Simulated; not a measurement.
KSiH3F: results and run times by method

KSiH3F (SMILES F[SiH3].[K+]) has 6 atoms, and is taken here with a charge of +1 and with spin multiplicity 1. A run at the CCSD(T)/def2-TZVPPD level (175 basis functions) took 1.7 min, on 2 threads of an AMD EPYC 7571. Every run below took under five minutes.

Neighbour distances: Si–F 1.65 Å, Si–H 1.48 Å. No bond of normal length joins K and SiH3F, which come within 3.85 Å. Single points, computed with an electronic-structure code. Settings: def2-TZVPPD (175 functions). Each one ran with 2 threads of an AMD EPYC 7571.

Method     Energy (hartree)  Correlation energy (hartree)  HOMO–LUMO gap (eV)  Wall time  Notes
PBE-D4     −990.52887        –                             –                   7.5 s
r²SCAN-D4  −990.89766        –                             –                   13 s
B3LYP-D4   −991.04758        –                             –                   11 s
PBE0-D4    −990.61109        –                             7.35                11 s
ωB97M-V    −990.92257        –                             –                   34 s
CCSD(T)    −989.83085        −0.58245                      –                   1.7 min    11 frozen orbitals

With matching settings and hardware, r²SCAN-D4 took about 1.7 times as long as PBE-D4, ωB97M-V about 4.5 times and CCSD(T) about 14 times.

The CCSD(T) run was launched with:
    dft run in.yaml --threads 2 --pin off --events-out ev --progress --plain --max-ram 5222MiB

Times are wall-clock times, each measured once on a host shared with other jobs, which makes it rough. The times of the program are those of a development build of December 2026. Unless noted, its times include a search for a lower state from other starts. Results belong to these settings; their convergence is not shown here.
